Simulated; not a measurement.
Timings for C3H2Si: PBE0 and CCSD(T)

C3H2Si (SMILES [CH]C1=[Si]=C1) has 6 atoms, and is taken here as neutral and with spin multiplicity 1. A run at the CCSD(T)/def2-TZVPP level (163 basis functions) took 36 s, on 2 threads of an Intel Xeon at 2.5 GHz (Skylake/Cascade Lake). Every run below took under a minute.

Neighbour distances: Si–C 1.73 to 2.21 Å, C–C 1.23 to 1.41 Å, C–H 1.07 to 1.09 Å. Single points, computed with an electronic-structure code. Hardware for each run: 2 threads of an Intel Xeon at 2.5 GHz (Skylake/Cascade Lake).

Method   Basis                       Energy (hartree)  Correlation energy (hartree)  HOMO–LUMO gap (eV)  Dipole (D)  Wall time  Notes
PBE0     def2-TZVPD (172 functions)  −404.64527        –                             4.00                0.52        7.5 s      also forces
CCSD(T)  def2-TZVPP (163 functions)  −404.20697        −0.61242                      –                   –           36 s       8 frozen orbitals

No ratio is drawn from the two times, since the runs differ in settings.

The CCSD(T)/def2-TZVPP run was launched with:
    dft run input.yaml --threads 2 --pin off --max-ram 4350MiB --events-out events.jsonl --progress --plain --runs-dir runs

Each time is the wall time of a single run on a shared host, where other jobs can slow it. The times of the program are those of a development build of December 2026. Unless noted, its times include a search for a lower state from other starts. The results hold for the settings shown, and need not be converged.
